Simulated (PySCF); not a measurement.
Timings for C2H6I: PBE, B3LYP and more

C2H6I (SMILES CC[IH+]) has 9 atoms, and is taken here with a charge of +1 and with spin multiplicity 1. A run at the B3LYP-D3(BJ)/def2-TZVP level (148 basis functions) needed 4.8 s in PySCF, on 1 thread of an Arm Neoverse V1. Every run below took under a minute.

Neighbour distances: C–I 2.24 Å, C–C 1.49 Å, I–H 1.63 Å, C–H 1.10 to 1.11 Å. Single points, run with PySCF 2.14.0 (with in-house routines). Settings: def2-TZVP (148 functions); density fitting; core potential. Each run used 1 thread of an Arm Neoverse V1.

Method         Energy (hartree)  HOMO–LUMO gap (eV)  Wall time
BLYP-D3(BJ)    −377.15213        4.50                11 s
PBE-D3(BJ)     −377.12006        4.55                11 s
r²SCAN-D3(BJ)  −377.30527        5.03                15 s
HF             −375.61130        12.91               1.5 s
B3LYP-D3(BJ)   −377.35363        6.20                4.8 s
HSE06          −377.15734        5.89                12 s
PBE0-D3(BJ)    −377.15766        6.69                4.5 s

At the same numerical settings on the same kind of machine, PBE0-D3(BJ) took about 0.41 times as long as PBE-D3(BJ). A ratio under one can come from fewer iterations or a quieter host. No ratio to PBE-D3(BJ) is drawn for r²SCAN-D3(BJ), since the runs differ in settings.

Times are wall-clock times, each measured once on a shared host, where other jobs can slow it. Results belong to these settings; their convergence is not shown here.
